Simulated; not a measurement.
Timings for Zr2H2O5: PBE, PBE0 and more

Zr2H2O5 has 9 atoms, and is taken here with a charge of −1 and with spin multiplicity 2. A run at the PBE0-D4/def2-TZVPD level (298 basis functions) finished in 17 s, on 4 threads of an Arm Neoverse V2.

Neighbour distances: Zr–Zr 3.06 Å, Zr–O 1.77 to 2.17 Å, O–H 0.96 Å. Single points, run with an electronic-structure code. Settings: def2-TZVPD (298 functions); unrestricted; no search from other starts; core potential. Each run used 4 threads of an Arm Neoverse V2.

Method   Energy (hartree)  Wall time  Notes
LDA      −469.19908        4.2 s      started from an earlier run
PBE-D4   −471.71961        9.5 s      started from an earlier run
PBE0-D4  −471.63363        17 s

No ratio to PBE-D4 is drawn for PBE0-D4, since the runs differ in settings. The highest filled level lies above zero in at least one run, where the extra charge is then held only by the finite basis.

The PBE0-D4 run was launched with:
    dft run in.yaml --threads 4 --pin off --events-out ev --progress --plain --max-ram 4787MiB

Each time is the wall time of a single run on a shared host, where other jobs can slow it. The times of the program are those of a development build of December 2026. Results belong to these settings; their convergence is not shown here.
